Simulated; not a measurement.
As2Se3 at 5 levels of theory: results, times and hardware

As2Se3 has 5 atoms, and is taken here with a charge of −1 and with spin multiplicity 2. A run at the MP2/def2-TZVPD level (279 basis functions) needed 42 s, on 4 threads of an Arm Neoverse V2, building on an earlier run.

Neighbour distances: As–Se 2.24 to 2.26 Å, As–As 2.46 Å. Single points, run with an electronic-structure code. Settings: def2-TZVPD (279 functions); unrestricted; no search from other starts; started from an earlier run. Hardware for each run: 4 threads of an Arm Neoverse V2.

Method      Energy (hartree)  Correlation energy (hartree)  Wall time  Notes
PBE-D4      −11674.88416      –                             13 s       also forces
r²SCAN-D4   −11676.56330      –                             28 s
PBE0-D4     −11675.21882      –                             27 s
r²SCAN0-D4  −11676.50116      –                             46 s
MP2         −11669.40875      −1.32968                      42 s       45 frozen orbitals

No ratio to PBE-D4 is drawn for the higher levels, since the runs differ in settings.

The MP2 run was launched with:
    dft run in.yaml --threads 4 --pin off --events-out ev --progress --plain --max-ram 4787MiB

Times are wall-clock times, each measured once on a host shared with other jobs, which makes it rough. The times of the program are those of a development build of December 2026. The results hold for the settings shown, and need not be converged.
